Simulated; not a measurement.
# Timings for NaLiBeF4: PBE and r²SCAN

The system is a periodic cell of composition NaLiBeF4. A run at the r²SCAN level (28 atoms, 3×4×5 k mesh) finished in 2.3 min, on 1 thread of an Arm Neoverse V1.

Cell: 28 atoms, space group Pnma, edges of 10.956, 6.285 and 4.678 Å, angles of 90°, 11.50 Å³ per atom. Single points with forces, stress, populations and field gradients, run with an electronic-structure code. Settings: a 3×4×5 k mesh; no spin polarisation. Each one ran with 1 thread of an Arm Neoverse V1.
- PBE (plane waves to 420 eV with PAW): 66 s; gap 7.40 eV, pressure 0.0 GPa, largest force 0.071 eV/Å
- r²SCAN (plane waves to 500 eV with PAW): 2.3 min; gap 8.20 eV, pressure −3.3 GPa, largest force 0.199 eV/Å

No ratio is drawn from the two times, since the runs differ in settings.

The r²SCAN run was launched with `dft run input.yaml --threads 1 --pin off --max-ram 2560MiB --backend cpu --events-out ev --progress --plain --runs-dir out`.

Times are wall-clock times, each measured once on a host shared with other jobs, which makes it rough. The program was a development build of December 2026, and later builds may differ in speed. Gaps are read on the k mesh, which can miss the band edges. The results hold for the settings shown, and need not be converged.
